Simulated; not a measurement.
# The cost of calculations on CH5FNPS

CH5FNPS (SMILES FC(S)NP) has 10 atoms, and is taken here as neutral and with spin multiplicity 1. A run at the CCSD(T)/def2-TZVPP level (247 basis functions) took 3.0 min, on 4 threads of an Arm Neoverse V1.

Neighbour distances include: C–S 1.81 Å, P–N 1.71 Å, C–F 1.39 Å, C–N 1.40 Å. Single points, computed with an electronic-structure code. Hardware for each run: 4 threads of an Arm Neoverse V1.

| Method | Basis | Energy (hartree) | Correlation energy (hartree) | HOMO–LUMO gap (eV) | Dipole (D) | Wall time | Notes |
| --- | --- | --- | --- | --- | --- | --- | --- |
| BLYP-D4 | def2-TZVPP (247 functions) | −935.31984 | – | 4.93 | – | 3.0 s |  |
| revPBE-D4 | def2-TZVPP (247 functions) | −935.17815 | – | 5.03 | – | 3.0 s |  |
| B97M-V | def2-TZVPP (247 functions) | −935.11622 | – | 5.55 | – | 11 s |  |
| r²SCAN-D4 | def2-TZVPP (247 functions) | −935.20538 | – | 5.58 | 0.90 | 6.5 s | also forces |
| CAM-B3LYP-D4 | def2-TZVPP (247 functions) | −935.31156 | – | 9.58 | – | 5.5 s |  |
| HSE06-D4 | def2-TZVPP (247 functions) | −934.86245 | – | 6.40 | – | 5.0 s |  |
| PBE0-D4 | def2-TZVPP (247 functions) | −934.88639 | – | 7.19 | – | 4.6 s |  |
| B2PLYP | def2-TZVPP (247 functions) | −934.96802 | – | – | – | 8.5 s | 13 frozen orbitals |
| MP2 | cc-pVTZ (228 functions) | −933.99099 | −0.95976 | – | – | 2.8 s | 13 frozen orbitals |
| RPA@PBE | def2-TZVPP (247 functions) | −934.52649 | −1.56099 | – | – | 6.5 s | 13 frozen orbitals |
| CCSD(T) | def2-TZVPP (247 functions) | −934.07942 | −1.04621 | – | – | 3.0 min | 13 frozen orbitals |

At the same numerical settings on the same kind of machine, B2PLYP/def2-TZVPP took about 2.8 times as long as BLYP-D4/def2-TZVPP, RPA@PBE/def2-TZVPP about 2.2 times and CCSD(T)/def2-TZVPP about 59 times. No ratio to BLYP-D4/def2-TZVPP is drawn for r²SCAN-D4/def2-TZVPP or MP2/cc-pVTZ, since the runs differ in settings.

The CCSD(T)/def2-TZVPP run was launched with `dft run in.yaml --threads 4 --pin off --events-out ev --progress --plain --max-ram 10444MiB`.

Times are wall-clock times, each measured once on a host shared with other jobs, which makes it rough. The times of the program are those of a development build of December 2026. Unless noted, its times include a search for a lower state from other starts. The results hold for the settings shown, and need not be converged.
